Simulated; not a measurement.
# NiGe2O3 at 2 levels of theory: results, times and hardware

The system is a crystal of composition NiGe2O3. A run at the r²SCAN level (6 atoms, 12×12×12 k mesh) finished in 4.0 min, on 1 thread of an Intel Xeon 6975P-C (Granite Rapids).

Starting cell: 6 atoms, space group Immm, edges of 7.005 Å, angles of 155.7°, 146.1° and 42.1°, 13.11 Å³ per atom. Relaxation of cell and atoms, computed with an electronic-structure code. Further output: populations. Settings: plane waves to 420 eV with PAW; a 12×12×12 k mesh; spin-polarised. PBE took 12 min on 1 thread of an Intel Xeon 6975P-C (Granite Rapids). Result: relaxed volume 13.27 Å³/atom, no gap, net moment 1.06 μB.

Another cell: 6 atoms, space group Immm, edges of 7.104 Å, angles of 156°, 146.9° and 41.3°, 13.27 Å³ per atom. Single point with forces, stress and populations, run with an electronic-structure code. Settings: plane waves to 500 eV with PAW; a 12×12×12 k mesh; spin-polarised. r²SCAN took 4.0 min on 1 thread of an Intel Xeon 6975P-C (Granite Rapids). Result: no gap, pressure −3.9 GPa, largest force 0.526 eV/Å, net moment 1.72 μB.

The forces show that the atoms are well away from equilibrium.

The r²SCAN run was launched with `dft run input.yaml --threads 1 --pin off --max-ram 2560MiB --backend cpu --events-out ev --progress --plain --runs-dir out`.

Each time is the wall time of a single run on a host shared with other jobs, which makes it rough. The program was a development build of December 2026, and later builds may differ in speed. With spin, its times can include a search for a lower state. Some runs may not have reached the lowest state. The results hold for the settings shown, and need not be converged.
